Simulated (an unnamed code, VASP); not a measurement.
How long does r²SCAN take for TlAlP2?

The system is a crystal of composition TlAlP2. A relaxation of cell and atoms at the r²SCAN level (4 atoms, 12×12×4 k mesh) took 93 s in the unnamed code, on 1 thread of an Arm Neoverse V1.

Starting cell: 4 atoms, space group P3m1, edges of 4.045, 4.045 and 6.695 Å, angles of 90°, 90° and 120°, 23.72 Å³ per atom. Relaxation of cell and atoms, computed with the unnamed code. Settings: plane waves to 500 eV with PAW; a 12×12×4 k mesh; no spin polarisation. r²SCAN took 93 s on 1 thread of an Arm Neoverse V1. Result: relaxed volume 23.74 Å³/atom, gap 0.75 eV.

Starting cell: 4 atoms, space group P3m1, edges of 4.005, 4.005 and 6.599 Å, angles of 90°, 90° and 120°, 22.91 Å³ per atom. Relaxation of cell and atoms, run with VASP 6.6.1. Settings: plane waves to 500 eV with PAW (Al, P, Tl_d); a 12×12×6 k mesh; no spin polarisation; LDA. Result: relaxed volume 22.96 Å³/atom, gap 0.49 eV.

A busy host probably lengthened the run of LDA.

The r²SCAN run was launched with:
    dft run input.yaml --threads 1 --pin off --max-ram 2560MiB --backend cpu --events-out ev --progress --plain --runs-dir out

Each time is the wall time of a single run on a host shared with other jobs, which makes it rough. The times of the unnamed code are those of a development build of December 2026. Gaps are read on the k mesh, which can miss the band edges. The results hold for the settings shown, and need not be converged.
